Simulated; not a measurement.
# Timings for SrCuSi: PBE and r²SCAN

The system is a crystal of composition SrCuSi. A run at the r²SCAN level (3 atoms, 9×9×8 k mesh) needed 45 s, on 1 thread of an Arm Neoverse V2.

Cell: 3 atoms, space group P-6m2, edges of 4.090, 4.090 and 4.668 Å, angles of 90°, 90° and 120°, 22.54 Å³ per atom. Single points with forces and stress, run with an electronic-structure code. Settings: no spin polarisation.

| Method | Basis | k mesh | Gap (eV) | Pressure (GPa) | Wall time | Hardware | Notes |
| --- | --- | --- | --- | --- | --- | --- | --- |
| PBE | PAW, 420 eV | 12×12×8 | none | 0.9 | 3.3 min | 1 thread, Arm Neoverse V1 | also analysis of states |
| r²SCAN | PAW, 500 eV | 9×9×8 | none | 0.1 | 45 s | 1 thread, Arm Neoverse V2 | also Bader charges and fields on a grid |

No ratio is drawn from the two times, since the runs differ in hardware and settings.

The r²SCAN run was launched with `dft run input.yaml --threads 1 --pin off --max-ram 2560MiB --backend cpu --events-out ev --progress --plain --runs-dir out`.

Times are wall-clock times, each measured once on a host shared with other jobs, which makes it rough. The program was a development build of December 2026, and later builds may differ in speed. Results belong to these settings; their convergence is not shown here.
